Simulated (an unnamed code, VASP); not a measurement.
# In6Sn4Sb6 at 2 levels of theory: results, times and hardware

The system is an interface cell of composition In6Sn4Sb6. A run at the HSE06 level (16 atoms, 4×3×1 k mesh) needed 45 s in the unnamed code, on one NVIDIA H100 GPU and 4 threads of an AMD EPYC 7R13 (Zen 3).

Cell: 16 atoms, edges of 4.610, 6.520 and 18.486 Å, angles of 90°. Single point with forces, populations and analysis of states, computed with the unnamed code. Settings: plane waves to 420 eV with PAW; a 4×3×1 k mesh; no spin polarisation. HSE06 took 45 s on one NVIDIA H100 GPU and 4 threads of an AMD EPYC 7R13 (Zen 3). Result: gap 0.13 eV, largest force 0.069 eV/Å.

The cell is the same as above. Single point with forces and stress, computed with VASP 6.6.1. Settings: plane waves to 400 eV with PAW (In_d, Sb, Sn_d); a 6×4×2 k mesh; no spin polarisation; PBEsol, with 1 MPI rank on an Intel Xeon Platinum 8259CL (Cascade Lake). Result: gap 0.01 eV, largest force 0.019 eV/Å.

The HSE06 run was launched with `dft run in.yaml --threads 4 --pin off --max-ram 42750MiB --runs-dir r --events-out ev --progress --plain --backend cuda --devices 0, --max-vram 37GiB`.

Each time is the wall time of a single run on a shared host, where other jobs can slow it. Other jobs may have used the GPU too. The unnamed code was a development build of December 2026, and later builds may differ in speed. Gaps lie between the cell's highest filled and lowest empty level on the k mesh. Results belong to these settings; their convergence is not shown here.
